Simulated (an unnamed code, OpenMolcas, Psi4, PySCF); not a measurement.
# C2H3Cl3: results and run times by method

C2H3Cl3 (SMILES ClCC(Cl)Cl) has 8 atoms, and is taken here as neutral and with spin multiplicity 1. A run at the CCSD(T)/def2-SVP level (97 basis functions) took 31 s in the unnamed code, on 1 thread of an Arm Neoverse V2.

Neighbour distances: C–Cl 1.76 to 1.78 Å, C–C 1.51 Å, C–H 1.09 Å. Single points, run with the unnamed code. Settings: def2-SVP (97 functions). Each run used 1 thread of an Arm Neoverse V2.

| Method | Energy (hartree) | Correlation energy (hartree) | HOMO–LUMO gap (eV) | Wall time | Notes |
| --- | --- | --- | --- | --- | --- |
| BLYP | −1458.05379 | – | 6.31 | 7.8 s |  |
| PBE | −1457.44870 | – | 6.31 | 7.8 s |  |
| r²SCAN | −1457.98645 | – | 6.87 | 18 s |  |
| HF | −1455.47369 | – | 16.45 | 3.9 s |  |
| B3LYP | −1458.15702 | – | 8.41 | 11 s |  |
| PBE0 | −1457.57503 | – | 8.93 | 11 s |  |
| ωB97M-V | −1458.02000 | – | 13.52 | 90 s |  |
| B2PLYP | −1457.58410 | – | – | 17 s | 17 frozen orbitals |
| MP2 | −1456.15826 | −0.68457 | – | 4.8 s | 17 frozen orbitals |
| RPA@PBE | −1456.53570 | −1.09923 | – | 14 s | 17 frozen orbitals |
| CCSD(T) | −1456.23052 | −0.75683 | – | 31 s | 17 frozen orbitals |

On like hardware and at like settings, B2PLYP took about 2.2 times as long as PBE, MP2 about 0.62 times and RPA@PBE about 1.8 times. A ratio under one can come from fewer iterations or a quieter host. No ratio to PBE is drawn for CCSD(T), since the runs differ in settings. MP2 gives 90 % of the correlation energy of CCSD(T).

The geometry is the same as above. Single points, computed with Psi4 1.11. Settings: def2-SVP (97 functions).

| Method | Energy (hartree) | Correlation energy (hartree) | HOMO–LUMO gap (eV) | Dipole (D) | Notes |
| --- | --- | --- | --- | --- | --- |
| PBE | −1457.44870 | – | 6.31 | 1.17 |  |
| r²SCAN | −1457.98623 | – | 6.86 | 1.30 | also forces |
| HF | −1455.47369 | – | 16.45 | 1.44 |  |
| PBE0 | −1457.57503 | – | 8.93 | 1.27 | also forces |
| B2PLYP | −1457.58408 | – | – | – | 17 frozen orbitals; density fitting for correlation |
| MP2 | −1456.15826 | −0.68457 | – | – | 17 frozen orbitals |
| MP3 | −1456.20518 | −0.73149 | – | – | 17 frozen orbitals |
| CCSD(T) | −1456.23052 | −0.75683 | – | – | 17 frozen orbitals |

MP2 gives 90 % of the correlation energy of CCSD(T).

The geometry is the same as above. Single points, run with OpenMolcas 26.06. Settings: def2-SVP (97 functions). Hardware for each run: 1 thread of an Arm Neoverse V1.

| Method | Energy (hartree) | Correlation energy (hartree) | HOMO–LUMO gap (eV) | Dipole (D) | Notes |
| --- | --- | --- | --- | --- | --- |
| PBE | −1457.44870 | – | 6.31 | 1.17 | also forces |
| r²SCAN | −1457.98644 | – | 6.86 | 1.30 | also forces |
| HF | −1455.47369 | – | 16.45 | 1.44 | also forces |
| B3LYP | −1458.15702 | – | 8.41 | 1.20 | also forces |
| B2PLYP | −1457.58410 | – | – | – | 17 frozen orbitals |
| MP2 | −1456.15826 | −0.68457 | – | – | 17 frozen orbitals |
| CCSD(T) | −1456.23052 | −0.75683 | – | – | 17 frozen orbitals; Cholesky decomposition |

Another geometry was used too. Neighbour distances: C–Cl 1.78 Å, C–C 1.51 Å, C–H 1.09 Å. Single points, computed with PySCF 2.14.0. Settings: def2-SVP (97 functions). Hardware for each run: 1 thread of an Intel Xeon at 2.7 GHz.

| Method | Energy (hartree) | Correlation energy (hartree) | HOMO–LUMO gap (eV) | Dipole (D) | Notes |
| --- | --- | --- | --- | --- | --- |
| PBE | −1457.44891 | – | 6.22 | 1.25 |  |
| r²SCAN | −1457.98648 | – | 6.78 | 1.39 |  |
| PBE0 | −1457.57484 | – | 8.85 | 1.35 |  |
| B2PLYP | −1457.58403 | – | – | – | 17 frozen orbitals |
| CCSD(T) | −1456.23048 | −0.75710 | – | – | 17 frozen orbitals |

The CCSD(T) (unnamed code) run was launched with `dft run run.yaml --threads 1 --pin off --max-ram 3480MiB --events-out events.jsonl --progress --plain --runs-dir runs`.

Each time is the wall time of a single run on a host shared with other jobs, which makes it rough. The unnamed code was a development build of December 2026, and later builds may differ in speed. Unless noted, its times include a search for a lower state from other starts. Results belong to these settings; their convergence is not shown here.
